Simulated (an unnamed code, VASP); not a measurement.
How long does r²SCAN take for YAuCd?

The system is a crystal of composition YAuCd. A run at the r²SCAN level (9 atoms, 6×6×8 k mesh) finished in 28 min in VASP, with 1 MPI rank on an Intel Xeon.

Starting cell: 9 atoms, space group P-62m, edges of 7.673, 7.673 and 3.995 Å, angles of 90°, 90° and 120°, 22.63 Å³ per atom. Relaxation of cell and atoms, computed with the unnamed code. Settings: plane waves to 420 eV with PAW; a 6×6×10 k mesh; no spin polarisation; PBE. Result: relaxed volume 23.09 Å³/atom, no gap.

Cell: 9 atoms, space group P-62m, edges of 7.673, 7.673 and 3.995 Å, angles of 90°, 90° and 120°, 22.63 Å³ per atom. Single point with forces, stress and fields on a grid, run with VASP 6.6.1. Settings: plane waves to 550 eV with PAW (Au, Cd, Y_sv); a 6×6×8 k mesh; no spin polarisation. r²SCAN took 28 min with 1 MPI rank on an Intel Xeon. Result: no gap, pressure 0.0 GPa, largest force 0.025 eV/Å.

The time of r²SCAN includes a first step with PBE, which took 6.8 min.

Each step of the r²SCAN run was launched with:
    mpirun -np 1 vasp_std > vasp.out

Times are wall-clock times, each measured once on a shared host, where other jobs can slow it. The results hold for the settings shown, and need not be converged.
